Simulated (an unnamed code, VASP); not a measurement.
# InAl3N4 at 3 levels of theory: results, times and hardware

The system is an interface cell of composition InAl3N4. A run at the HSE06 level (8 atoms, 4×4×1 k mesh) needed 6.8 min in VASP, with 1 MPI rank on an AMD EPYC (Zen 5).

Cell: 8 atoms, edges of 3.537, 3.537 and 8.773 Å, angles of 90°, 90° and 120°. Single points with forces and stress, computed with VASP 6.6.1. Settings: plane waves to 520 eV with PAW (Al, In_d, N); no spin polarisation.
- PBEsol (6×6×2 mesh; also fields on a grid): 60 s with 1 MPI rank on an Intel Xeon Platinum 8481C (Sapphire Rapids); gap 1.74 eV, largest force 0.017 eV/Å
- HSE06 (4×4×1 mesh): 6.8 min with 1 MPI rank on an AMD EPYC (Zen 5); gap 3.13 eV, largest force 0.277 eV/Å

No ratio is drawn from the two times, since the runs differ in hardware and settings. The time of HSE06 includes a first step with PBE, which took 16 s.

Another structure of this composition: 8 atoms, edges of 3.114, 3.114 and 10.629 Å, angles of 90°, 90° and 120°. Single point with forces, populations and analysis of states, computed with the unnamed code. Settings: plane waves to 420 eV with PAW; a 4×4×1 k mesh; noncollinear spin. HSE06+SOC result: gap 2.35 eV, largest force 0.270 eV/Å.

Each step of the HSE06 run was launched with `mpirun -np 1 vasp_std > vasp.out`.

Each time is the wall time of a single run on a host shared with other jobs, which makes it rough. The unnamed code was a development build of December 2026. Gaps lie between the cell's highest filled and lowest empty level on the k mesh. The 4×4×1 mesh is coarse, and a denser one would cost more. Results belong to these settings; their convergence is not shown here.
